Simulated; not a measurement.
# C4H7NS2: results and run times by method

C4H7NS2 (SMILES N=C1CSCC1S) has 14 atoms, and is taken here as neutral and with spin multiplicity 1. A run at the CCSD(T)/def2-SVP level (141 basis functions) finished in 23 s, on 4 threads of an Arm Neoverse V2.

Neighbour distances include: C–S 1.83 to 1.85 Å, C–N 1.28 Å, C–C 1.52 to 1.53 Å, S–H 1.38 Å. Single points, computed with an electronic-structure code. Hardware for each run: 4 threads of an Arm Neoverse V2.

| Method | Basis | Energy (hartree) | Correlation energy (hartree) | Wall time | Notes |
| --- | --- | --- | --- | --- | --- |
| MP2 | def2-TZVPP (337 functions) | −1006.35181 | −1.21959 | 9.3 s | 15 frozen orbitals |
| CCSD(T) | def2-SVP (141 functions) | −1005.69988 | −1.08095 | 23 s | 15 frozen orbitals |

No cost ratio is given, since the runs differ in settings.

Another geometry was used too. Neighbour distances include: C–S 1.82 to 1.85 Å, C–N 1.25 Å, C–C 1.50 to 1.51 Å, S–H 1.33 Å. Single point, computed with an electronic-structure code. Settings: def2-SVP (141 functions); no search from other starts. r²SCAN-D4 took 2.2 s on 4 threads of an Arm Neoverse V2. Result: energy −1007.16927 hartree.

The CCSD(T)/def2-SVP run was launched with `dft run input.yaml --threads 4 --pin off --max-ram 7830MiB --events-out events.jsonl --progress --plain --runs-dir runs`.

Times are wall-clock times, each measured once on a shared host, where other jobs can slow it. The times of the program are those of a development build of December 2026. Unless noted, its times include a search for a lower state from other starts. The results hold for the settings shown, and need not be converged.
